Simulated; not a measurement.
# Mg2Ti2O3 at 2 levels of theory: results, times and hardware

The system is a crystal of composition Mg2Ti2O3. A run at the r²SCAN level (7 atoms, 12×12×12 k mesh) needed 32 s, on 1 thread of an Intel Xeon 6975P-C (Granite Rapids). Every run below took under five minutes.

Cell: 7 atoms, space group R-3m, edges of 10.172 Å, angles of 16.6°, 10.75 Å³ per atom. Single points with forces and stress, run with an electronic-structure code. Settings: a 12×12×12 k mesh; no spin polarisation. Each one ran with 1 thread of an Intel Xeon 6975P-C (Granite Rapids).

| Method | Basis | Gap (eV) | Pressure (GPa) | Largest force (eV/Å) | Wall time | Notes |
| --- | --- | --- | --- | --- | --- | --- |
| PBE | PAW, 420 eV | none | 0.0 | 0.002 | 72 s | also bands on a path, DOS, Bader charges, populations and fields on a grid |
| r²SCAN | PAW, 500 eV | none | −4.3 | 0.103 | 32 s |  |

No cost ratio is given, since the runs differ in settings.

The r²SCAN run was launched with `dft run input.yaml --threads 1 --pin off --max-ram 2560MiB --backend cpu --events-out ev --progress --plain --runs-dir out`.

Each time is the wall time of a single run on a shared host, where other jobs can slow it. The times of the program are those of a development build of December 2026. The results hold for the settings shown, and need not be converged.
